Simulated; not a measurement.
# C2H6ClFSi: results and run times by method

C2H6ClFSi has 11 atoms, and is taken here with a charge of −1 and with spin multiplicity 2. A run at the r²SCAN50/def2-TZVPP level (261 basis functions) took 36 s, on 4 threads of an Arm Neoverse V1. Every run below took under five minutes.

Neighbour distances include: C–Cl 1.79 Å, Si–C 1.88 to 1.89 Å, C–F 1.39 Å, Si–H 1.49 Å. Single point with forces, run with an electronic-structure code. Settings: aug-pcseg-2 (376 functions); unrestricted. BLYP-D3(BJ)-ATM took 2.6 min on 4 threads of an Arm Neoverse V1. Result: energy −929.41629 hartree.

Another geometry was used too. Neighbour distances include: C–Cl 1.76 Å, Si–C 1.83 to 1.91 Å, C–F 1.45 Å, Si–H 1.49 to 1.51 Å. The geometry need not be a minimum. Single point, run with an electronic-structure code. Settings: def2-TZVPP (261 functions); unrestricted. r²SCAN50 took 36 s on 4 threads of an Arm Neoverse V1. Result: energy −929.17504 hartree.

The r²SCAN50/def2-TZVPP run was launched with `dft run in.yaml --threads 4 --pin off --events-out ev --progress --plain --max-ram 10444MiB`.

Times are wall-clock times, each measured once on a host shared with other jobs, which makes it rough. The times of the program are those of a development build of December 2026. Unless noted, its times include a search for a lower state from other starts. Results belong to these settings; their convergence is not shown here.
